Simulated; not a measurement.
# MnIn31P32 at 2 levels of theory: results, times and hardware

The system is a supercell of composition MnIn31P32 with a charge of −1 per cell. A run at the HSE06 level (64 atoms, 1×1×1 shifted k mesh) needed 54 s, on one NVIDIA GB200 GPU and 8 threads of an Arm Neoverse V2. Every run below took under a minute.

Cell: 64 atoms, edges of 11.756 Å, angles of 90°, 25.39 Å³ per atom. Single point with forces, populations and analysis of states, run with an electronic-structure code. Settings: plane waves to 420 eV with PAW; a 1×1×1 shifted k mesh; spin-polarised; symmetry off. HSE06 took 54 s on one NVIDIA GB200 GPU and 8 threads of an Arm Neoverse V2. Result: largest force 0.753 eV/Å.

At one k point in this cell, the results of HSE06 may be off. The forces show that the atoms are well away from equilibrium.

Starting cell: 64 atoms, edges of 11.756 Å, angles of 90°, 25.39 Å³ per atom. Its atoms' positions may differ from those above. Relaxation of the atoms, computed with an electronic-structure code. Further output: populations. Settings: plane waves to 420 eV with PAW; a 1×1×1 shifted k mesh; spin-polarised; symmetry off. PBEsol took 6.4 s on one NVIDIA GB200 GPU and 8 threads of an Arm Neoverse V2. Result: gap 1.20 eV, net moment 5.00 μB.

The HSE06 run was launched with `dft run in.yaml --threads 8 --pin off --max-ram 118750MiB --runs-dir r --events-out ev --progress --plain --backend cuda --devices 0, --max-vram 170GiB`.

Times are wall-clock times, each measured once on a host shared with other jobs, which makes it rough. Other jobs may have used the GPU too. The times of the program are those of a development build of December 2026. With spin, its times can include a search for a lower state. Gaps lie between the cell's highest filled and lowest empty level on the k mesh. The results hold for the settings shown, and need not be converged.
